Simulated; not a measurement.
# Si2PH3 at 2 levels of theory: results, times and hardware

Si2PH3 (SMILES [SiH3][Si]#P) has 6 atoms, and is taken here as neutral and with spin multiplicity 1. A run at the r²SCAN-D4/def2-SVP level (69 basis functions) took 4.2 s, on 1 thread of an Intel Xeon at 2.5 GHz (Skylake/Cascade Lake).

Neighbour distances: Si–P 2.02 Å, Si–Si 2.26 Å, Si–H 1.48 Å. Single points, computed with an electronic-structure code. Each one ran with 1 thread of an Intel Xeon at 2.5 GHz (Skylake/Cascade Lake).

| Method | Basis | Energy (hartree) | Wall time | Notes |
| --- | --- | --- | --- | --- |
| r²SCAN-D4 | def2-SVP (69 functions) | −921.71065 | 4.2 s | no search from other starts |
| HF | STO-3G (30 functions) | −909.72714 | 0.69 s |  |

No cost ratio is given, since the runs differ in settings. A busy host probably lengthened the run of r²SCAN-D4/def2-SVP.

The r²SCAN-D4/def2-SVP run was launched with `dft run input.yaml --threads 1 --pin off --max-ram 2610MiB --events-out events.jsonl --progress --plain --runs-dir runs`.

Times are wall-clock times, each measured once on a shared host, where other jobs can slow it. The times of the program are those of a development build of December 2026. Unless noted, its times include a search for a lower state from other starts. The results hold for the settings shown, and need not be converged.
